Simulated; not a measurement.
Timings for C2Ge: PBE, CCSDT(Q) and more

C2Ge has 3 atoms, and is taken here as neutral and with spin multiplicity 3, which need not be its ground state. A run at the CCSDT(Q)/cc-pVDZ level (55 basis functions) finished in 68 s, on 1 thread of an Arm Neoverse V1. Every run below took under five minutes.

Neighbour distances: Ge–C 1.89 Å, C–C 1.23 Å. Single points, computed with an electronic-structure code.

Method    Basis                       Energy (hartree)  Correlation energy (hartree)  Dipole (D)  Wall time  Hardware                                            Notes
PBE       cc-pVDZ (55 functions)      −2152.55303       –                             –           8.0 s      1 thread, Arm Neoverse V1                           unrestricted
B97M-V    cc-pVDZ (55 functions)      −2152.57198       –                             –           35 s       1 thread, Arm Neoverse V1                           unrestricted
r²SCAN    cc-pVDZ (55 functions)      −2152.90681       –                             0.79        14 s       1 thread, Arm Neoverse V1                           unrestricted; also forces
HF        cc-pVDZ (55 functions)      −2150.90270       –                             –           3.5 s      1 thread, Arm Neoverse V1                           unrestricted
B3LYP     cc-pVDZ (55 functions)      −2153.00781       –                             –           3.9 s      1 thread, Arm Neoverse V1                           unrestricted
BHLYP     cc-pVDZ (55 functions)      −2152.89690       –                             –           3.2 s      1 thread, Arm Neoverse V1                           unrestricted
ωB97M-V   cc-pVDZ (55 functions)      −2152.82133       –                             0.72        14 s       1 thread, Arm Neoverse V1                           unrestricted; also forces
B2PLYP    cc-pVDZ (55 functions)      −2152.46738       –                             –           8.5 s      1 thread, Arm Neoverse V1                           16 frozen orbitals; unrestricted
MP2       cc-pVDZ (55 functions)      −2151.13719       −0.23449                      –           6.0 s      1 thread, Arm Neoverse V1                           16 frozen orbitals; unrestricted
RPA@PBE   cc-pVDZ (55 functions)      −2151.31878       −0.48093                      –           10 s       1 thread, Arm Neoverse V1                           16 frozen orbitals; unrestricted
BCCD      cc-pVDZ (55 functions)      −2151.20197       −0.29927                      –           37 s       1 thread, Arm Neoverse V1                           11 frozen orbitals; unrestricted
CCSD(T)   cc-pVDZ (55 functions)      −2151.20194       −0.32701                      –           20 s       1 thread, Arm Neoverse V1                           16 frozen orbitals; restricted open-shell; also forces
CCSD(T)   def2-TZVPP (110 functions)  −2151.31203       −0.38532                      –           28 s       1 × NVIDIA H100 + 2 threads, AMD EPYC 7R13 (Zen 3)  16 frozen orbitals; restricted open-shell
CCSDT     6-31G (47 functions)        −2150.77805       −0.20286                      –           94 s       1 thread, Arm Neoverse V1                           16 frozen orbitals; unrestricted; also forces
CCSDT(Q)  cc-pVDZ (55 functions)      −2151.20543       −0.30273                      –           68 s       1 thread, Arm Neoverse V1                           16 frozen orbitals; unrestricted

No ratio to PBE/cc-pVDZ is drawn for the higher levels, because of different hardware or settings or searches for a lower state. ⟨S²⟩ of the unrestricted determinant reaches 2.54, against 2.00 for a pure spin state. The T1 diagnostic reaches 0.075, so coupled cluster is less dependable here than usual.

The CCSDT(Q)/cc-pVDZ run was launched with:
    dft run in.yaml --threads 1 --pin off --events-out ev --progress --plain --max-ram 2393MiB

Each time is the wall time of a single run on a shared host, where other jobs can slow it. Other jobs may have used the GPU too. The times of the program are those of a development build of December 2026. Unless noted, its times include a search for a lower state from other starts. The results hold for the settings shown, and need not be converged.
